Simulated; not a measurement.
CH3F2LiSi at 2 levels of theory: results, times and hardware

CH3F2LiSi has 8 atoms, and is taken here as neutral and with spin multiplicity 3, which need not be its ground state. A run at the PBE0/def2-TZVPD level (204 basis functions) needed 16 s, on 2 threads of an Arm Neoverse V1.

Neighbour distances include: Si–F 1.62 to 1.73 Å, Si–C 1.78 Å, Li–Si 2.52 Å, Li–F 1.84 Å. Single point, run with an electronic-structure code. Settings: def2-TZVPD (204 functions); unrestricted. PBE0 took 16 s on 2 threads of an Arm Neoverse V1. Result: energy −536.35048 hartree.

Another geometry was used too. Neighbour distances include: Si–F 1.62 to 1.70 Å, Si–C 1.83 Å, Li–Si 2.55 Å, Li–F 1.96 Å. Single point, computed with an electronic-structure code. Settings: def2-SVP (84 functions); unrestricted; no search from other starts. r²SCAN-D4 took 3.3 s on 2 threads of an Arm Neoverse V1. Result: energy −536.17319 hartree.

The PBE0/def2-TZVPD run was launched with:
    dft run input.yaml --threads 2 --pin off --max-ram 4350MiB --events-out events.jsonl --progress --plain --runs-dir runs

Each time is the wall time of a single run on a shared host, where other jobs can slow it. The program was a development build of December 2026, and later builds may differ in speed. Unless noted, its times include a search for a lower state from other starts. Results belong to these settings; their convergence is not shown here.
